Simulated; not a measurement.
# What r²SCAN and CCSD(T) cost for C2H5CaF

C2H5CaF has 9 atoms, and is taken here as neutral and with spin multiplicity 1. A run at the CCSD(T)/def2-TZVP level (159 basis functions) finished in 38 s, on 2 threads of an Arm Neoverse V2. Every run below took under a minute.

Neighbour distances include: Ca–F 1.85 Å, Ca–C 2.70 Å, C–C 1.32 Å, Ca–H 1.69 Å. Single points, run with an electronic-structure code. Hardware for each run: 2 threads of an Arm Neoverse V2.
- r²SCAN-D4 (def2-SVP, 91 functions; no search from other starts): 1.6 s; energy −856.28942 hartree
- HF (STO-3G, 33 functions): 0.12 s; energy −845.48058 hartree

No cost ratio is given, since the runs differ in settings.

Another geometry was used too. Neighbour distances include: Ca–F 1.98 Å, Ca–C 3.04 Å, C–C 1.34 Å, Ca–H 2.05 Å. Single point, run with an electronic-structure code. Settings: def2-TZVP (159 functions). CCSD(T) (8 frozen orbitals) took 38 s on 2 threads of an Arm Neoverse V2. Result: energy −855.81121 hartree, correlation energy −0.86870 hartree.

The CCSD(T)/def2-TZVP run was launched with `dft run input.yaml --threads 2 --pin off --max-ram 4350MiB --events-out events.jsonl --progress --plain --runs-dir runs`.

Times are wall-clock times, each measured once on a host shared with other jobs, which makes it rough. The times of the program are those of a development build of December 2026. Unless noted, its times include a search for a lower state from other starts. The results hold for the settings shown, and need not be converged.
